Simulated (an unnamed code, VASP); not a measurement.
# The cost of calculations on GaB3As4

The system is a crystal of composition GaB3As4. A run at the HSE06 level (8 atoms, 4×4×2 k mesh) took 1.8 min in the unnamed code, on 4 threads of an Arm Neoverse V2.

Cell: 8 atoms, space group Cm, edges of 6.129, 6.129 and 6.182 Å, angles of 99.2°, 99.2° and 33.4°, 15.76 Å³ per atom. Single points with forces, stress and bands on a path, computed with the unnamed code. Settings: no spin polarisation. Each one ran with 4 threads of an Arm Neoverse V2.

| Method | Basis | k mesh | Gap (eV) | Pressure (GPa) | Largest force (eV/Å) | Wall time | Notes |
| --- | --- | --- | --- | --- | --- | --- | --- |
| PBE | PAW, 420 eV | 8×8×4 | 0.55 | 2.3 | 0.230 | 17 s |  |
| r²SCAN | PAW, 500 eV | 8×8×4 | 0.78 | 0.0 | 0.002 | 29 s | also fields on a grid |
| HSE06 | PAW, 420 eV | 4×4×2 | 1.22 | −0.5 | 0.204 | 1.8 min | also fields on a grid |
| PBE0 | PAW, 420 eV | 4×4×2 | 1.90 | −0.7 | 0.187 | 1.9 min |  |

No ratio to PBE is drawn for r²SCAN, HSE06 or PBE0, since the runs differ in settings.

Starting cell: 8 atoms, space group Cm, edges of 3.550, 6.149 and 6.149 Å, angles of 99.6°, 90° and 106.8°, 15.82 Å³ per atom. Relaxations of cell and atoms, computed with VASP 6.6.1. Settings: a 6×6×4 k mesh; no spin polarisation.

| Method | Basis | Relaxed volume (Å³/atom) | Gap (eV) |
| --- | --- | --- | --- |
| PBE | PAW (As, B, Ga_d), 500 eV | 16.13 | 0.54 |
| r²SCAN | PAW (As, B, Ga_d), 550 eV | 15.77 | 0.80 |

The HSE06 run was launched with `dft run input.yaml --threads 4 --pin off --max-ram 6451MiB --backend cpu --events-out ev --progress --plain --runs-dir out`.

Times are wall-clock times, each measured once on a shared host, where other jobs can slow it. The unnamed code was a development build of December 2026, and later builds may differ in speed. Gaps are read on the k mesh, which can miss the band edges. Results belong to these settings; their convergence is not shown here.
